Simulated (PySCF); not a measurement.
# C3H7S: results and run times by method

C3H7S (SMILES C[CH]SC) has 11 atoms, and is taken here as neutral and with spin multiplicity 2. A run at the CCSD(T)/6-31G* level (74 basis functions) finished in 83 s in PySCF, on 1 thread of an Arm Neoverse V2. Every run below took under five minutes.

Neighbour distances: C–S 1.72 to 1.82 Å, C–C 1.48 Å, C–H 1.08 to 1.10 Å. Single point, run with PySCF 2.14.0. Settings: 6-31G* (74 functions); unrestricted. CCSD(T) (8 frozen orbitals) took 83 s on 1 thread of an Arm Neoverse V2. Result: energy −515.70351 hartree, correlation energy −0.56164 hartree.

Another geometry was used too. Neighbour distances: C–S 1.73 to 1.81 Å, C–C 1.49 Å, C–H 1.09 to 1.11 Å. Single point, run with PySCF 2.14.0 (with in-house routines). Settings: def2-TZVP (172 functions); unrestricted; density fitting. M06-2X took 20 s on 1 thread of an Intel Xeon Platinum 8375C (Ice Lake). Result: energy −516.63976 hartree, dipole 1.46 D.

The CCSD(T)/6-31G* run was launched with `OMP_NUM_THREADS=1 python calc.py`.

Times are wall-clock times, each measured once on a host shared with other jobs, which makes it rough. Results belong to these settings; their convergence is not shown here.
